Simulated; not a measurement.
# How long does r²SCAN take for CHNaOSn?

CHNaOSn has 5 atoms, and is taken here as neutral and with spin multiplicity 1. A run at the r²SCAN-D4/def2-SVP level (74 basis functions) finished in 4.2 s, on 1 thread of an Intel Xeon at 2.5 GHz (Skylake/Cascade Lake).

Neighbour distances include: Na–Sn 2.97 Å, Sn–O 2.30 Å, Sn–C 2.23 Å, Na–O 2.08 Å. Single points, run with an electronic-structure code. Hardware for each run: 1 thread of an Intel Xeon at 2.5 GHz (Skylake/Cascade Lake).
- r²SCAN-D4 (def2-SVP, 74 functions; no search from other starts; core potential): 4.2 s; energy −490.28378 hartree
- HF (STO-3G, 47 functions): 1.5 s; energy −6234.83302 hartree

No ratio is drawn from the two times, since the runs differ in settings.

The r²SCAN-D4/def2-SVP run was launched with `dft run input.yaml --threads 1 --pin off --max-ram 2610MiB --events-out events.jsonl --progress --plain --runs-dir runs`.

Each time is the wall time of a single run on a shared host, where other jobs can slow it. The times of the program are those of a development build of December 2026. Unless noted, its times include a search for a lower state from other starts. Results belong to these settings; their convergence is not shown here.
